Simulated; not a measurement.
# How long does PBE0 take for TiPH3Cl3F?

TiPH3Cl3F has 9 atoms, and is taken here as neutral and with spin multiplicity 1. A geometry optimisation at the PBE0-D4/def2-SVP level (132 basis functions) took 47 s, on 4 threads of an Arm Neoverse V2.

Neighbour distances at the start: Ti–Cl 2.16 to 2.32 Å, Ti–F 1.71 Å, P–H 1.42 Å. No bond of normal length joins TiCl3F and PH3, which come within 2.57 Å. Geometry optimisation, computed with an electronic-structure code. Settings: def2-SVP (132 functions). PBE0-D4 took 47 s on 4 threads of an Arm Neoverse V2. Result: energy −2671.72145 hartree, dipole 0.90 D.

Neighbour distances at the start: Ti–Cl 2.17 to 2.18 Å, Ti–F 1.79 Å, P–H 1.43 to 1.44 Å. No bond of normal length joins TiCl3F and PH3, which come within 2.12 Å. Geometry optimisation, run with an electronic-structure code. Settings: def2-SVP (132 functions). PBE took 30 s on 4 threads of an Arm Neoverse V1. Result: energy −2671.57199 hartree, dipole 0.83 D.

The PBE0-D4 run was launched with `dft run input.yaml --threads 4 --pin off --max-ram 5120MiB --backend cpu --events-out ev --progress --plain --runs-dir out`.

Times are wall-clock times, each measured once on a host shared with other jobs, which makes it rough. The program was a development build of December 2026, and later builds may differ in speed. Unless noted, its times include a search for a lower state from other starts. The results hold for the settings shown, and need not be converged.
